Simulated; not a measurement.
# InGaN2: results and run times by method

InGaN2 has 4 atoms, and is taken here as neutral and with spin multiplicity 5, which need not be its ground state. A run at the RPA@PBE/def2-TZVP level (160 basis functions) finished in 5.5 s, on 2 threads of an Intel Xeon Platinum 8488C (Sapphire Rapids), building on an earlier run.

Neighbour distances: In–Ga 2.50 Å, N–N 1.12 Å. No bond of normal length joins InGa and N2, which come within 2.57 Å. Single points, computed with an electronic-structure code. Settings: def2-TZVP (160 functions); unrestricted; no search from other starts; core potential; started from an earlier run. Hardware for each run: 2 threads of an Intel Xeon Platinum 8488C (Sapphire Rapids).

| Method | Energy (hartree) | Correlation energy (hartree) | Wall time | Notes |
| --- | --- | --- | --- | --- |
| PBE-D4 | −2224.03855 | – | 2.5 s |  |
| r²SCAN-D4 | −2224.44612 | – | 5.5 s |  |
| PBE0-D4 | −2224.06472 | – | 4.3 s |  |
| ωB97M-V | −2224.24629 | – | 12 s |  |
| ωB97X-V | −2224.17532 | – | 11 s |  |
| MP2 | −2222.17015 | −0.80666 | 4.9 s | 15 frozen orbitals |
| RPA@PBE | −2222.49914 | −1.21146 | 5.5 s | 15 frozen orbitals |

No ratio to PBE-D4 is drawn for the higher levels, because of a start from an earlier run.

The RPA@PBE run was launched with `dft run in.yaml --threads 2 --pin off --events-out ev --progress --plain --max-ram 4352MiB`.

Times are wall-clock times, each measured once on a host shared with other jobs, which makes it rough. The program was a development build of December 2026, and later builds may differ in speed. Results belong to these settings; their convergence is not shown here.
